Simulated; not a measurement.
# What PBE and r²SCAN cost for Cr3Si

The system is a crystal of composition Cr3Si. A relaxation of cell and atoms at the r²SCAN level (8 atoms, 8×8×8 k mesh) needed 1.8 min, on 1 thread of an Arm Neoverse V1.

Starting cell: 8 atoms, space group Pm-3n, edges of 4.513 Å, angles of 90°, 11.49 Å³ per atom. Relaxations of cell and atoms, run with an electronic-structure code. Settings: an 8×8×8 k mesh; no spin polarisation. Each one ran with 1 thread of an Arm Neoverse V1.
- PBE (plane waves to 420 eV with PAW): 34 s; relaxed volume 11.49 Å³/atom, no gap
- r²SCAN (plane waves to 500 eV with PAW): 1.8 min; relaxed volume 11.24 Å³/atom, no gap

No cost ratio is given, since the runs differ in settings.

The r²SCAN run was launched with `dft run input.yaml --threads 1 --pin off --max-ram 2560MiB --backend cpu --events-out ev --progress --plain --runs-dir out`.

Times are wall-clock times, each measured once on a shared host, where other jobs can slow it. The times of the program are those of a development build of December 2026. The results hold for the settings shown, and need not be converged.
